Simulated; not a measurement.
Al10 at 2 levels of theory: results, times and hardware

The system is a slab of composition Al10. A run at the r²SCAN level (10 atoms, 12×12×1 k mesh) took 13 s, on 1 thread of an Intel Xeon 6975P-C (Granite Rapids). Every run below took under five minutes.

Cell: 10 atoms, edges of 2.822, 2.822 and 35.840 Å, angles of 90°, 90° and 120°. Single points with forces and stress, computed with an electronic-structure code. Settings: a 12×12×1 k mesh; no spin polarisation. Hardware for each run: 1 thread of an Intel Xeon 6975P-C (Granite Rapids).

Method  Basis        Gap (eV)  Largest force (eV/Å)  Wall time
LDA     PAW, 420 eV  none      0.133                 6.0 s
r²SCAN  PAW, 500 eV  none      0.105                 13 s

No ratio is drawn from the two times, since the runs differ in settings.

Another structure of this composition, at the start: 10 atoms, edges of 2.823, 3.992 and 27.702 Å, angles of 90°. Relaxation of the atoms, computed with an electronic-structure code. Further output: fields on a grid. Settings: plane waves to 500 eV with PAW; a 12×9×1 k mesh; no spin polarisation. r²SCAN took 2.8 min on 1 thread of an Intel Xeon Platinum 8375C (Ice Lake). Result: no gap.

The r²SCAN (single point) run was launched with:
    dft run input.yaml --threads 1 --pin off --max-ram 2560MiB --backend cpu --events-out ev --progress --plain --runs-dir out

Each time is the wall time of a single run on a host shared with other jobs, which makes it rough. The program was a development build of December 2026, and later builds may differ in speed. The results hold for the settings shown, and need not be converged.
